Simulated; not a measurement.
C12H10ClI: results and run times by method

C12H10ClI has 24 atoms, and is taken here with a charge of −1 and with spin multiplicity 2. A run at the PBE0-D4/def2-SVP level (262 basis functions) finished in 22 s, on 4 threads of an Arm Neoverse V2, building on an earlier run. Every run below took under a minute.

Neighbour distances: C–I 2.33 Å, C–C 1.39 to 1.40 Å, C–H 1.10 to 1.11 Å. No bond of normal length joins Cl and C12H10I, which come within 2.36 Å. Single points, run with an electronic-structure code. Settings: def2-SVP (262 functions); unrestricted; no search from other starts; core potential; started from an earlier run. Hardware for each run: 4 threads of an Arm Neoverse V2.

Method   Energy (hartree)  Wall time
PBE-D4   −1219.94242       11 s
PBE0-D4  −1220.03857       22 s

No cost ratio is given, because of a start from an earlier run.

The PBE0-D4 run was launched with:
    dft run in.yaml --threads 4 --pin off --events-out ev --progress --plain --max-ram 6963MiB

Each time is the wall time of a single run on a shared host, where other jobs can slow it. The program was a development build of December 2026, and later builds may differ in speed. Results belong to these settings; their convergence is not shown here.
